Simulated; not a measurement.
# Timings for C2H7BeSi: PBE0 and CCSD(T)

C2H7BeSi has 11 atoms, and is taken here with a charge of +1 and with spin multiplicity 1. A run at the CCSD(T)/def2-TZVP level (160 basis functions) took 25 s, on 2 threads of an Arm Neoverse V1. Every run below took under a minute.

Neighbour distances include: Si–C 1.84 to 1.87 Å, Be–Si 2.25 Å, Be–C 1.65 Å, Si–H 1.48 Å. Single points, run with an electronic-structure code. Each run used 2 threads of an Arm Neoverse V1.
- PBE0 (def2-TZVPD, 202 functions; also forces): 5.4 s; energy −384.16062 hartree, HOMO–LUMO gap 5.47 eV
- CCSD(T) (def2-TZVP, 160 functions; 7 frozen orbitals): 25 s; energy −383.73156 hartree, correlation energy −0.58199 hartree

No cost ratio is given, since the runs differ in settings.

The CCSD(T)/def2-TZVP run was launched with `dft run input.yaml --threads 2 --pin off --max-ram 4350MiB --events-out events.jsonl --progress --plain --runs-dir runs`.

Times are wall-clock times, each measured once on a host shared with other jobs, which makes it rough. The program was a development build of December 2026, and later builds may differ in speed. Unless noted, its times include a search for a lower state from other starts. Results belong to these settings; their convergence is not shown here.
